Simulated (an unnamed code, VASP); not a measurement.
# The cost of calculations on Cr3N4

The system is a crystal of composition Cr3N4. A run at the r²SCAN level (14 atoms, 4×4×4 k mesh) took 26 min in VASP, with 1 MPI rank on an Intel Xeon (Emerald Rapids).

Cell: 14 atoms, space group Fd-3m, edges of 5.785 Å, angles of 60°, 9.78 Å³ per atom. Single points with forces, stress and populations, computed with VASP 6.6.1. Settings: a 4×4×4 k mesh; spin-polarised.

| Method | Basis | Gap (eV) | Pressure (GPa) | Largest force (eV/Å) | Net moment (μB) | Wall time | Hardware |
| --- | --- | --- | --- | --- | --- | --- | --- |
| PBE | PAW (Cr_pv, N), 600 eV | none | −1.1 | 0.002 | 11.44 | 4.6 min | 1 MPI rank, Intel Xeon Platinum 8488C (Sapphire Rapids) |
| r²SCAN | PAW (Cr_pv, N), 520 eV | none | −1.5 | 0.038 | 12.00 | 26 min | 1 MPI rank, Intel Xeon (Emerald Rapids) |

No cost ratio is given, since the runs differ in hardware and settings. The time of r²SCAN includes a first step with PBE, which took 7.0 min.

The starting cell is the same as above. Relaxation of cell and atoms, run with the unnamed code. Further output: populations. Settings: plane waves to 500 eV with PAW; an 8×8×8 k mesh; spin-polarised; r²SCAN. Result: relaxed volume 9.68 Å³/atom, no gap, net moment 12.00 μB.

Each step of the r²SCAN (VASP) run was launched with `mpirun -np 1 vasp_std > vasp.out`.

Times are wall-clock times, each measured once on a shared host, where other jobs can slow it. The unnamed code was a development build of December 2026. Some runs may not have reached the lowest state. The results hold for the settings shown, and need not be converged.
